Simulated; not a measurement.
How long does CCSD(T) take for C2H8SiSn?

C2H8SiSn (SMILES C[SiH](C)[SnH]) has 12 atoms, and is taken here as neutral and with spin multiplicity 1. A run at the CCSD(T)/def2-SVP level (112 basis functions) needed 15 s, on 2 threads of an Arm Neoverse V2. Every run below took under a minute.

Neighbour distances include: Sn–Si 2.67 Å, Si–C 1.90 Å, Sn–H 1.80 Å, Si–H 1.52 Å. Single points, computed with an electronic-structure code. Settings: core potential. Hardware for each run: 2 threads of an Arm Neoverse V2.

Method   Basis                       Energy (hartree)  Correlation energy (hartree)  HOMO–LUMO gap (eV)  Dipole (D)  Wall time  Notes
PBE0     def2-TZVPD (245 functions)  −584.63176        –                             3.01                0.94        11 s       also forces
MP2      def2-TZVPP (266 functions)  −583.50486        −0.79504                      –                   –           9.9 s      11 frozen orbitals
CCSD(T)  def2-SVP (112 functions)    −583.08317        −0.56905                      –                   –           15 s       11 frozen orbitals

No ratio to PBE0/def2-TZVPD is drawn for MP2/def2-TZVPP or CCSD(T)/def2-SVP, since the runs differ in settings.

Another geometry was used too. Neighbour distances include: Sn–Si 2.63 Å, Si–C 1.92 Å, Sn–H 1.79 Å, Si–H 1.48 Å. Single point, computed with an electronic-structure code. Settings: def2-SVP (112 functions); no search from other starts; core potential. r²SCAN-D4 took 2.6 s on 2 threads of an Arm Neoverse V2. Result: energy −584.65108 hartree.

The CCSD(T)/def2-SVP run was launched with:
    dft run input.yaml --threads 2 --pin off --max-ram 4350MiB --events-out events.jsonl --progress --plain --runs-dir runs

Times are wall-clock times, each measured once on a host shared with other jobs, which makes it rough. The program was a development build of December 2026, and later builds may differ in speed. Unless noted, its times include a search for a lower state from other starts. The results hold for the settings shown, and need not be converged.
